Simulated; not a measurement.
# Timings for Si2PH2: HF and r²SCAN

Si2PH2 (SMILES [Si]#[PH][SiH]) has 5 atoms, and is taken here as neutral and with spin multiplicity 2. A run at the r²SCAN-D4/def2-SVP level (64 basis functions) took 5.1 s, on 1 thread of an Arm Neoverse V1. Every run below took under ten seconds.

Neighbour distances: Si–P 2.19 to 2.21 Å, P–H 1.39 Å, Si–H 1.50 Å. Single points, computed with an electronic-structure code. Settings: unrestricted. Each one ran with 1 thread of an Arm Neoverse V1.
- r²SCAN-D4 (def2-SVP, 64 functions; no search from other starts): 5.1 s; energy −921.05707 hartree
- HF (STO-3G, 29 functions): 0.74 s; energy −909.13735 hartree

No cost ratio is given, since the runs differ in settings.

The r²SCAN-D4/def2-SVP run was launched with `dft run input.yaml --threads 1 --pin off --max-ram 2610MiB --events-out events.jsonl --progress --plain --runs-dir runs`.

Times are wall-clock times, each measured once on a shared host, where other jobs can slow it. The program was a development build of December 2026, and later builds may differ in speed. Unless noted, its times include a search for a lower state from other starts. The results hold for the settings shown, and need not be converged.
